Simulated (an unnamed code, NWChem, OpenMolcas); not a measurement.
# The cost of calculations on C2H4ClSi

C2H4ClSi (SMILES C=C[SiH]Cl) has 8 atoms, and is taken here as neutral and with spin multiplicity 2. A run at the CCSD(T)/def2-TZVPP level (202 basis functions) took 95 s in the unnamed code, on 4 threads of an Intel Xeon Platinum 8175M (Skylake). Every run below took under five minutes.

Neighbour distances include: Si–Cl 2.06 Å, Si–C 1.84 Å, C–C 1.33 Å, Si–H 1.49 Å. Single points, computed with the unnamed code. Settings: unrestricted. Each one ran with 4 threads of an Intel Xeon Platinum 8175M (Skylake).

| Method | Basis | Energy (hartree) | Correlation energy (hartree) | Dipole (D) | Wall time | Notes |
| --- | --- | --- | --- | --- | --- | --- |
| BLYP-D4 | def2-TZVPP (202 functions) | −828.31649 | – | – | 2.1 s |  |
| revPBE-D4 | def2-TZVPP (202 functions) | −828.19847 | – | – | 2.0 s |  |
| B97M-V | def2-TZVPP (202 functions) | −828.15250 | – | – | 7.5 s |  |
| r²SCAN-D4 | def2-TZVPP (202 functions) | −828.24211 | – | 1.82 | 4.5 s | also forces |
| HSE06-D4 | def2-TZVPP (202 functions) | −827.95908 | – | – | 4.0 s |  |
| PBE0-D4 | def2-TZVPP (202 functions) | −827.97838 | – | – | 3.6 s |  |
| r²SCAN0-D4 | def2-TZVPP (202 functions) | −828.22717 | – | – | 5.5 s |  |
| PBE-QIDH | def2-TZVPP (202 functions) | −827.78783 | – | – | 6.0 s | 12 frozen orbitals |
| MP2 | def2-QZVPP (374 functions) | −827.22113 | −0.64899 | – | 28 s | 12 frozen orbitals |
| RPA@PBE | def2-TZVPP (202 functions) | −827.54343 | −1.04772 | – | 5.0 s | 12 frozen orbitals |
| CCSD(T) | def2-TZVPP (202 functions) | −827.22972 | −0.68284 | – | 95 s | 12 frozen orbitals |

No ratio to BLYP-D4/def2-TZVPP is drawn for the higher levels, because of different settings or searches for a lower state.

Neighbour distances include: Si–Cl 2.06 Å, Si–C 1.84 Å, C–C 1.33 Å, Si–H 1.49 Å. Single points, run with OpenMolcas 26.06. Settings: def2-SVP (84 functions). Hardware for each run: 1 thread of an AMD EPYC 9B45 (Zen 5).

| Method | Energy (hartree) | Dipole (D) | Notes |
| --- | --- | --- | --- |
| PBE | −827.54427 | 1.66 | unrestricted; also forces |
| r²SCAN | −827.89056 | 1.85 | unrestricted |
| HF | −826.19654 | 2.20 | unrestricted; also forces |
| PBE0 | −827.62368 | 1.89 | unrestricted; also forces |
| CCSD(T) | −826.73263 | – | 12 frozen orbitals; restricted open-shell |

With matching settings and hardware, PBE0 took about as long as PBE. No ratio to PBE is drawn for r²SCAN or CCSD(T), since the runs differ in settings.

The geometry is the same as just above. Single points with forces, run with NWChem 7.3.0. Settings: def2-SVP (84 functions); unrestricted. Each one ran with 1 thread of an Intel Xeon 6975P-C (Granite Rapids).

| Method | Energy (hartree) | Correlation energy (hartree) | Dipole (D) | Notes |
| --- | --- | --- | --- | --- |
| SVWN5 | −824.60626 | – | 1.61 |  |
| HF | −826.19654 | – | 2.20 |  |
| PBE0 | −827.62367 | – | 1.89 |  |
| MP2 | −826.66175 | −0.46522 | – | 12 frozen orbitals |

The CCSD(T)/def2-TZVPP run was launched with `dft run in.yaml --threads 4 --pin off --events-out ev --progress --plain --max-ram 10444MiB`.

Each time is the wall time of a single run on a host shared with other jobs, which makes it rough. The times of the unnamed code are those of a development build of December 2026. Unless noted, its times include a search for a lower state from other starts. The results hold for the settings shown, and need not be converged.
